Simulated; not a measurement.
# Timings for C6H14S: PBE, CCSD(T) and more

C6H14S has 21 atoms, and is taken here with a charge of +1 and with spin multiplicity 2. A run at the CCSD(T)/def2-TZVPP level (424 basis functions) needed 7.5 min, on one NVIDIA H100 GPU and 2 threads of an AMD EPYC 7R13 (Zen 3).

Neighbour distances: C–S 1.81 Å, C–C 1.52 Å, S–H 1.34 Å, C–H 1.09 to 1.10 Å. Single points, computed with an electronic-structure code. Settings: unrestricted. Each one ran with one NVIDIA H100 GPU and 2 threads of an AMD EPYC 7R13 (Zen 3).

| Method | Basis | Energy (hartree) | Correlation energy (hartree) | Wall time | Notes |
| --- | --- | --- | --- | --- | --- |
| PBE-D4 | def2-TZVPP (424 functions) | −634.54717 | – | 21 s |  |
| r²SCAN-D4 | def2-TZVPP (424 functions) | −634.86765 | – | 25 s |  |
| B3LYP-D4 | def2-TZVPP (424 functions) | −635.09141 | – | 18 s |  |
| PBE0-D4 | def2-TZVPP (424 functions) | −634.61653 | – | 23 s |  |
| ωB97M-V | def2-TZVPP (424 functions) | −634.86561 | – | 26 s |  |
| B2PLYP | def2-TZVPP (424 functions) | −634.67300 | – | 27 s | 11 frozen orbitals |
| MP2 | def2-QZVPP (832 functions) | −633.99394 | −1.27094 | 28 s | 11 frozen orbitals |
| CCSD(T) | def2-TZVPP (424 functions) | −634.03429 | −1.33374 | 7.5 min | 11 frozen orbitals |

No ratio to PBE-D4/def2-TZVPP is drawn for the higher levels, because of different settings or searches for a lower state. A busy host probably lengthened several of these runs.

The CCSD(T)/def2-TZVPP run was launched with `dft run in.yaml --threads 2 --pin off --events-out ev --progress --plain --max-ram 32768MiB --backend cuda --devices 0, --max-vram 18GiB`.

Times are wall-clock times, each measured once on a host shared with other jobs, which makes it rough. Other jobs may have used the GPU too. The program was a development build of December 2026, and later builds may differ in speed. Unless noted, its times include a search for a lower state from other starts. Results belong to these settings; their convergence is not shown here.
